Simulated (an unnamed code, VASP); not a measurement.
# Rb2NaScF6 at 2 levels of theory: results, times and hardware

The system is a crystal of composition Rb2NaScF6. A relaxation of cell and atoms at the r²SCAN level (10 atoms, 6×6×6 k mesh) took 67 min in VASP, with 1 MPI rank on an Intel Xeon (Emerald Rapids).

Starting cell: 10 atoms, space group Fm-3m, edges of 6.060 Å, angles of 60°, 15.74 Å³ per atom. Relaxation of cell and atoms, run with VASP 6.6.1. Settings: plane waves to 660 eV with PAW (F, Na_pv, Rb_sv, Sc_sv); a 6×6×6 k mesh; no spin polarisation. r²SCAN took 67 min with 1 MPI rank on an Intel Xeon (Emerald Rapids). Result: relaxed volume 15.69 Å³/atom, gap 7.77 eV.

The time of r²SCAN includes a first relaxation with PBE, which took 12 min.

Starting cell: 10 atoms, space group Fm-3m, edges of 6.063 Å, angles of 60°, 15.76 Å³ per atom. Relaxation of cell and atoms, run with the unnamed code. Further output: DOS, Bader charges, populations and fields on a grid. Settings: plane waves to 420 eV with PAW; a 5×5×5 k mesh; no spin polarisation; started from an earlier run. PBEsol result: relaxed volume 15.78 Å³/atom, gap 7.07 eV.

Each step of the r²SCAN run was launched with `mpirun -np 1 vasp_std > vasp.out`.

Each time is the wall time of a single run on a host shared with other jobs, which makes it rough. The unnamed code was a development build of December 2026. Gaps are read on the k mesh, which can miss the band edges. The results hold for the settings shown, and need not be converged.
